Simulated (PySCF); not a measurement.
# Timings for C7H8ClN: PBE0 and B3LYP

C7H8ClN (SMILES N#CC1CC12CCC2Cl) has 17 atoms, and is taken here as neutral and with spin multiplicity 1. An NMR calculation at the B3LYP/6-311G** level (218 basis functions) finished in 54 s in PySCF, on 1 thread of an AMD EPYC 7571. Every run below took under five minutes.

Neighbour distances: C–Cl 1.78 Å, C–N 1.14 Å, C–C 1.42 to 1.54 Å, C–H 1.08 to 1.09 Å. NMR calculations with field gradients, run with PySCF 2.14.0 (with in-house routines). Settings: density fitting. Each run used 1 thread of an AMD EPYC 7571.

| Method | Basis | Mean C shielding (ppm) | Mean H shielding (ppm) | HOMO–LUMO gap (eV) | Wall time |
| --- | --- | --- | --- | --- | --- |
| B3LYP | 6-311G** (218 functions) | 140.0 | 29.97 | 7.96 | 54 s |
| PBE0 | pcSseg-1 (200 functions) | 142.0 | 29.42 | 8.46 | 65 s |

No cost ratio is given, since the runs differ in settings.

Times are wall-clock times, each measured once on a shared host, where other jobs can slow it. The results hold for the settings shown, and need not be converged.
